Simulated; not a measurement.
# Timings for Si2PF2: HF and r²SCAN

Si2PF2 (SMILES F[Si]1=[Si-]P1F) has 5 atoms, and is taken here with a charge of −1 and with spin multiplicity 3, which need not be its ground state. A run at the r²SCAN-D4/def2-SVPD level (118 basis functions) took 6.3 s, on 2 threads of an Arm Neoverse V2. Every run below took under ten seconds.

Neighbour distances: Si–P 2.27 to 2.28 Å, Si–Si 2.34 Å, P–F 1.73 Å, Si–F 1.72 Å. Single points, computed with an electronic-structure code. Settings: unrestricted. Hardware for each run: 2 threads of an Arm Neoverse V2.
- r²SCAN-D4 (def2-SVPD, 118 functions; no search from other starts): 6.3 s; energy −1119.50984 hartree
- HF (STO-3G, 37 functions): 0.40 s; energy −1103.95366 hartree

No cost ratio is given, since the runs differ in settings.

The r²SCAN-D4/def2-SVPD run was launched with `dft run input.yaml --threads 2 --pin off --max-ram 4350MiB --events-out events.jsonl --progress --plain --runs-dir runs`.

Each time is the wall time of a single run on a shared host, where other jobs can slow it. The program was a development build of December 2026, and later builds may differ in speed. Unless noted, its times include a search for a lower state from other starts. Results belong to these settings; their convergence is not shown here.
